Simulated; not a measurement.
# The cost of calculations on CH5AlBN

CH5AlBN (SMILES B[N]1[CH2][AlH]1) has 9 atoms, and is taken here as neutral and with spin multiplicity 1. A run at the CCSD(T)/def2-TZVPP level (205 basis functions) needed 48 s, on 2 threads of an Arm Neoverse V2.

Neighbour distances include: Al–N 1.76 Å, Al–C 1.90 Å, C–N 1.53 Å, B–N 1.39 Å. Single points, computed with an electronic-structure code. Each run used 2 threads of an Arm Neoverse V2.

| Method | Basis | Energy (hartree) | Correlation energy (hartree) | HOMO–LUMO gap (eV) | Dipole (D) | Wall time | Notes |
| --- | --- | --- | --- | --- | --- | --- | --- |
| LDA | def2-TZVPP (205 functions) | −360.99737 | – | 3.59 | – | 1.1 s |  |
| revPBE-D4 | def2-TZVPP (205 functions) | −363.09962 | – | 3.73 | – | 2.0 s |  |
| B97M-V | def2-TZVPP (205 functions) | −363.11857 | – | 4.13 | – | 9.5 s |  |
| r²SCAN-D4 | def2-TZVPP (205 functions) | −363.07026 | – | 4.24 | 3.03 | 4.6 s | also forces |
| BHLYP-D4 | def2-TZVPP (205 functions) | −363.11043 | – | 7.53 | – | 2.7 s |  |
| HSE06-D4 | def2-TZVPP (205 functions) | −362.89460 | – | 4.89 | – | 2.8 s |  |
| PBE0-D4 | def2-TZVPP (205 functions) | −362.90815 | – | 5.66 | – | 2.7 s |  |
| PBE-QIDH | def2-TZVPP (205 functions) | −362.79556 | – | – | – | 4.6 s | 8 frozen orbitals |
| MP2 | def2-QZVPP (391 functions) | −362.45863 | −0.58938 | – | – | 17 s | 8 frozen orbitals |
| RPA@PBE | def2-TZVPP (205 functions) | −362.75885 | −0.94718 | – | – | 4.8 s | 8 frozen orbitals |
| CCSD(T) | def2-TZVPP (205 functions) | −362.46733 | −0.61102 | – | – | 48 s | 8 frozen orbitals |

With matching settings and hardware, PBE-QIDH/def2-TZVPP took about 4.0 times as long as LDA/def2-TZVPP, RPA@PBE/def2-TZVPP about 4.1 times and CCSD(T)/def2-TZVPP about 41 times. No ratio to LDA/def2-TZVPP is drawn for r²SCAN-D4/def2-TZVPP or MP2/def2-QZVPP, since the runs differ in settings.

The CCSD(T)/def2-TZVPP run was launched with `dft run in.yaml --threads 2 --pin off --events-out ev --progress --plain --max-ram 4352MiB`.

Times are wall-clock times, each measured once on a shared host, where other jobs can slow it. The times of the program are those of a development build of December 2026. Unless noted, its times include a search for a lower state from other starts. Results belong to these settings; their convergence is not shown here.
